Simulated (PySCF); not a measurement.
# C4H3ClS2 at 2 levels of theory: results, times and hardware

C4H3ClS2 (SMILES Sc1ccc(Cl)s1) has 10 atoms, and is taken here as neutral and with spin multiplicity 1. A run at the PBE0/def2-SVP level (125 basis functions) took 5.3 s in PySCF, on 1 thread of an Arm Neoverse V1. Every run below took under a minute.

Neighbour distances include: C–Cl 1.71 Å, C–S 1.74 to 1.75 Å, C–C 1.36 to 1.41 Å, S–H 1.33 Å. NMR calculation, computed with PySCF 2.14.0 (with in-house routines). Settings: pcSseg-1 (155 functions); density fitting; continuum solvent, acetonitrile. ωB97X-D took 22 s on 1 thread of an Arm Neoverse V1. Result: mean C shielding 48.2 ppm, mean H shielding 25.40 ppm, HOMO–LUMO gap 8.83 eV.

The geometry is the same as above. Single point, run with PySCF 2.14.0 (with in-house routines). Settings: def2-SVP (125 functions); density fitting; continuum solvent, acetonitrile. PBE0 took 5.3 s on 1 thread of an Arm Neoverse V1. Result: energy −1409.68057 hartree, HOMO–LUMO gap 5.46 eV, dipole 2.91 D.

Times are wall-clock times, each measured once on a shared host, where other jobs can slow it. The results hold for the settings shown, and need not be converged.
